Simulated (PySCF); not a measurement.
# C8H16: results and run times by method

C8H16 (SMILES CCCCCC1CC1) has 24 atoms, and is taken here as neutral and with spin multiplicity 1. A run at the B3LYP/def2-SVP level (192 basis functions) needed 16 s in PySCF, on 1 thread of an Intel Xeon Platinum 8375C (Ice Lake).

Neighbour distances: C–C 1.50 to 1.53 Å, C–H 1.08 to 1.09 Å. NMR calculation with field gradients, computed with PySCF 2.14.0 (with in-house routines). Settings: 6-31G* (144 functions); density fitting. B97-2 took 23 s on 1 thread of an Intel Xeon Platinum 8375C (Ice Lake). Result: mean C shielding 173.2 ppm, mean H shielding 31.44 ppm, HOMO–LUMO gap 10.16 eV.

The geometry is the same as above. Single point, run with PySCF 2.14.0 (with in-house routines). Settings: def2-SVP (192 functions); density fitting. B3LYP took 16 s on 1 thread of an Intel Xeon Platinum 8375C (Ice Lake). Result: energy −314.23898 hartree, HOMO–LUMO gap 9.07 eV, dipole 0.13 D.

Times are wall-clock times, each measured once on a shared host, where other jobs can slow it. Results belong to these settings; their convergence is not shown here.
